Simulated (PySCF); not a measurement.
# C4H9AlF: results and run times by method

C4H9AlF (SMILES C=C[CH2][AlH-]([CH3])[F]) has 15 atoms, and is taken here with a charge of −1 and with spin multiplicity 1. An NMR calculation at the PBE0/pcSseg-1 level (154 basis functions) finished in 20 s in PySCF, on 1 thread of an Arm Neoverse N1. Every run below took under a minute.

Neighbour distances include: Al–F 1.75 Å, Al–C 2.01 to 2.05 Å, C–C 1.35 to 1.46 Å, Al–H 1.64 Å. NMR calculation, computed with PySCF 2.14.0 (with in-house routines). Settings: pcSseg-1 (154 functions); density fitting. PBE0 took 20 s on 1 thread of an Arm Neoverse N1. Result: mean C shielding 116.1 ppm, mean H shielding 29.47 ppm, HOMO–LUMO gap 6.45 eV.

The geometry is the same as above. Single point, run with PySCF 2.14.0 (with in-house routines). Settings: ma-def2-SVP (157 functions); density fitting; continuum solvent, benzonitrile. ωB97X-D3(BJ) took 12 s on 1 thread of an Arm Neoverse N1. Result: energy −500.18418 hartree, HOMO–LUMO gap 9.15 eV.

Each time is the wall time of a single run on a host shared with other jobs, which makes it rough. The results hold for the settings shown, and need not be converged.
